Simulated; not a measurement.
What PBE and CCSD(T) cost for GeSiNH7O

GeSiNH7O (SMILES N[SiH2][O][GeH3]) has 11 atoms, and is taken here as neutral and with spin multiplicity 1. A run at the CCSD(T)/def2-TZVPP level (250 basis functions) finished in 3.0 min, on 4 threads of an Arm Neoverse V2.

Neighbour distances include: Ge–O 1.77 Å, Si–O 1.64 Å, Si–N 1.70 Å, Ge–H 1.53 to 1.54 Å. Single points, run with an electronic-structure code. Each run used 4 threads of an Arm Neoverse V2.

Method     Basis                       Energy (hartree)  Correlation energy (hartree)  HOMO–LUMO gap (eV)  Dipole (D)  Wall time  Notes
PBE-D4     def2-TZVPP (250 functions)  −2500.21735       –                             5.67                0.92        2.2 s      also forces
r²SCAN-D4  def2-TZVPP (250 functions)  −2500.73700       –                             6.31                0.94        4.6 s      also forces
B3LYP-D4   def2-TZVPP (250 functions)  −2500.92819       –                             7.45                0.90        4.4 s      also forces
PBE0-D4    def2-TZVPP (250 functions)  −2500.31035       –                             7.97                –           3.0 s
ωB97X-V    def2-TZVPP (250 functions)  −2500.56264       –                             12.48               –           7.5 s
B2PLYP     def2-TZVPP (250 functions)  −2500.25795       –                             –                   –           5.0 s      16 frozen orbitals
MP2        def2-QZVPP (483 functions)  −2499.06575       −1.14555                      –                   –           21 s       16 frozen orbitals
CCSD(T)    def2-TZVPP (250 functions)  −2498.76399       −0.90291                      –                   –           3.0 min    16 frozen orbitals

With matching settings and hardware, r²SCAN-D4/def2-TZVPP took about 2.1 times as long as PBE-D4/def2-TZVPP, and B3LYP-D4/def2-TZVPP about 2.0 times. No ratio to PBE-D4/def2-TZVPP is drawn for the other higher levels, since the runs differ in settings.

The CCSD(T)/def2-TZVPP run was launched with:
    dft run in.yaml --threads 4 --pin off --events-out ev --progress --plain --max-ram 10444MiB

Times are wall-clock times, each measured once on a shared host, where other jobs can slow it. The program was a development build of December 2026, and later builds may differ in speed. Unless noted, its times include a search for a lower state from other starts. Results belong to these settings; their convergence is not shown here.
